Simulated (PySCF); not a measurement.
# C6H7F3Si at 2 levels of theory: results, times and hardware

C6H7F3Si (SMILES C#C[SiH]1CCC1C(F)(F)F) has 17 atoms, and is taken here as neutral and with spin multiplicity 1. An NMR calculation at the PBE0/pcSseg-1 level (212 basis functions) needed 71 s in PySCF, on 1 thread of an Arm Neoverse N1. Every run below took under five minutes.

Neighbour distances include: Si–C 1.83 to 1.91 Å, C–F 1.34 Å, C–C 1.22 to 1.56 Å, Si–H 1.49 Å. NMR calculations, run with PySCF 2.14.0 (with in-house routines). Settings: pcSseg-1 (212 functions); density fitting. Each run used 1 thread of an Arm Neoverse N1.

| Method | Mean C shielding (ppm) | Mean H shielding (ppm) | HOMO–LUMO gap (eV) | Wall time | Notes |
| --- | --- | --- | --- | --- | --- |
| PBE | 112.3 | 28.69 | 5.33 | 84 s |  |
| PBE0 | 117.5 | 28.73 | 7.45 | 71 s | continuum solvent, cyclohexane |

No cost ratio is given, since the runs differ in settings.

Each time is the wall time of a single run on a host shared with other jobs, which makes it rough. Results belong to these settings; their convergence is not shown here.
